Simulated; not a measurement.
# CH3BCuF at 2 levels of theory: results, times and hardware

CH3BCuF has 7 atoms, and is taken here as neutral and with spin multiplicity 1. A run at the r²SCAN-D4/def2-SVP level (88 basis functions) needed 1.7 s, on 2 threads of an Intel Xeon Platinum 8488C (Sapphire Rapids). Every run below took under ten seconds.

Neighbour distances include: Cu–C 1.96 Å, Cu–B 2.14 Å, B–C 1.36 Å, F–H 1.02 Å. No bond of normal length joins CH2BCu and HF, which come within 1.60 Å. Single points, run with an electronic-structure code. Each run used 2 threads of an Intel Xeon Platinum 8488C (Sapphire Rapids).

| Method | Basis | Energy (hartree) | HOMO–LUMO gap (eV) | Wall time | Notes |
| --- | --- | --- | --- | --- | --- |
| r²SCAN-D4 | def2-SVP (88 functions) | −1804.58275 | 2.49 | 1.7 s | no search from other starts |
| HF | STO-3G (36 functions) | −1781.69753 | – | 2.1 s |  |

No ratio is drawn from the two times, since the runs differ in settings.

The r²SCAN-D4/def2-SVP run was launched with `dft run input.yaml --threads 2 --pin off --max-ram 4350MiB --events-out events.jsonl --progress --plain --runs-dir runs`.

Each time is the wall time of a single run on a shared host, where other jobs can slow it. The times of the program are those of a development build of December 2026. Unless noted, its times include a search for a lower state from other starts. The results hold for the settings shown, and need not be converged.
